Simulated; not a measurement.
# Timings for C4H12O6Si4: PBE and PBE0

C4H12O6Si4 has 26 atoms, and is taken here with a charge of −1 and with spin multiplicity 2. A run at the PBE0-D4/def2-SVP level (272 basis functions) took 29 s, on 4 threads of an Arm Neoverse V2.

Neighbour distances: Si–O 1.68 Å, Si–C 1.83 Å, C–H 1.10 Å. Single points, computed with an electronic-structure code. Settings: def2-SVP (272 functions); unrestricted; no search from other starts. Each one ran with 4 threads of an Arm Neoverse V2.

| Method | Energy (hartree) | Wall time | Notes |
| --- | --- | --- | --- |
| PBE-D4 | −1767.44244 | 17 s | started from an earlier run |
| PBE0-D4 | −1767.57609 | 29 s |  |

No ratio is drawn from the two times, since the runs differ in settings. The highest filled level lies above zero in at least one run, where the extra charge is then held only by the finite basis.

The PBE0-D4 run was launched with `dft run in.yaml --threads 4 --pin off --events-out ev --progress --plain --max-ram 6963MiB`.

Times are wall-clock times, each measured once on a shared host, where other jobs can slow it. The times of the program are those of a development build of December 2026. The results hold for the settings shown, and need not be converged.
